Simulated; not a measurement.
# What PBE and CCSD(T) cost for C4H4Se

C4H4Se has 9 atoms, and is taken here with a charge of +1 and with spin multiplicity 2. A run at the CCSD(T)/def2-SVP level (108 basis functions) took 4.6 min, on 1 thread of an Arm Neoverse V2. Every run below took under ten minutes.

Neighbour distances: C–Se 1.85 Å, C–C 1.36 to 1.42 Å, C–H 1.08 Å. Single points, run with an electronic-structure code. Settings: def2-SVP (108 functions); unrestricted. Hardware for each run: 1 thread of an Arm Neoverse V2.

| Method | Energy (hartree) | Correlation energy (hartree) | Wall time | Notes |
| --- | --- | --- | --- | --- |
| PBE | −2555.07084 | – | 83 s |  |
| revPBE | −2555.39734 | – | 29 s |  |
| r²SCAN | −2555.53279 | – | 54 s |  |
| HF | −2552.91591 | – | 30 s |  |
| B3LYP | −2555.66357 | – | 45 s |  |
| PBE0 | −2555.16043 | – | 35 s |  |
| ωB97X | −2555.61374 | – | 5.4 min |  |
| B2PLYP | −2555.06461 | – | 77 s | 13 frozen orbitals |
| MP2 | −2553.62757 | −0.71166 | 27 s | 13 frozen orbitals |
| CCSD(T) | −2553.69364 | −0.77773 | 4.6 min | 13 frozen orbitals |

No ratio to PBE is drawn for the higher levels, because of different settings or searches for a lower state. MP2 gives 92 % of the correlation energy of CCSD(T).

The CCSD(T) run was launched with `dft run in.yaml --threads 1 --pin off --max-ram 3480MiB --events-out events.jsonl --progress --plain --runs-dir runs`.

Times are wall-clock times, each measured once on a shared host, where other jobs can slow it. The times of the program are those of a development build of December 2026. Unless noted, its times include a search for a lower state from other starts. Results belong to these settings; their convergence is not shown here.
